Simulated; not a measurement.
# C2H4NSi at 2 levels of theory: results, times and hardware

C2H4NSi (SMILES [C+]#C[SiH2]N) has 8 atoms, and is taken here with a charge of +1 and with spin multiplicity 1. A geometry optimisation at the PBE0-D4/def2-TZVP level (154 basis functions) needed 1.9 min, on 2 threads of an Intel Xeon Platinum 8259CL (Cascade Lake). Every run below took under five minutes.

Neighbour distances at the start include: Si–N 1.69 Å, Si–C 2.06 Å, C–C 1.17 Å, Si–H 1.45 Å. Geometry optimisation, computed with an electronic-structure code. Settings: def2-TZVP (154 functions). PBE0-D4 took 1.9 min on 2 threads of an Intel Xeon Platinum 8259CL (Cascade Lake). Result: energy −422.29523 hartree.

Another geometry was used too. Neighbour distances include: Si–N 1.62 Å, Si–C 1.90 Å, C–C 1.17 Å, Si–H 1.51 to 1.54 Å. The geometry need not be a minimum. Single point with forces, run with an electronic-structure code. Settings: ANO-RCC-VTZP (180 functions). ωB97X-V took 3.1 min on 2 threads of an AMD EPYC 7R13 (Zen 3). Result: energy −422.90101 hartree.

The PBE0-D4/def2-TZVP run was launched with `dft run in.yaml --threads 2 --pin off --events-out ev --progress --plain --max-ram 4352MiB`.

Each time is the wall time of a single run on a host shared with other jobs, which makes it rough. The times of the program are those of a development build of December 2026. Unless noted, its times include a search for a lower state from other starts. The results hold for the settings shown, and need not be converged.
